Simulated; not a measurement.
# The cost of calculations on Si2H2TeF

Si2H2TeF (SMILES F[SiH]=[Si]=[TeH+]) has 6 atoms, and is taken here with a charge of +1 and with spin multiplicity 1. A run at the r²SCAN-D4/def2-SVP level (86 basis functions) took 1.4 s, on 1 thread of an Intel Xeon 6975P-C (Granite Rapids). Every run below took under ten seconds.

Neighbour distances include: Si–Te 2.52 Å, Si–Si 2.33 Å, Si–F 1.59 Å, Te–H 1.64 Å. Single points, run with an electronic-structure code. Hardware for each run: 1 thread of an Intel Xeon 6975P-C (Granite Rapids).
- r²SCAN-D4 (def2-SVP, 86 functions; no search from other starts; core potential): 1.4 s; energy −947.50363 hartree, HOMO–LUMO gap 1.81 eV
- HF (STO-3G, 52 functions): 0.40 s; energy −7217.32948 hartree

No cost ratio is given, since the runs differ in settings.

The r²SCAN-D4/def2-SVP run was launched with `dft run input.yaml --threads 1 --pin off --max-ram 2610MiB --events-out events.jsonl --progress --plain --runs-dir runs`.

Times are wall-clock times, each measured once on a host shared with other jobs, which makes it rough. The program was a development build of December 2026, and later builds may differ in speed. Unless noted, its times include a search for a lower state from other starts. Results belong to these settings; their convergence is not shown here.
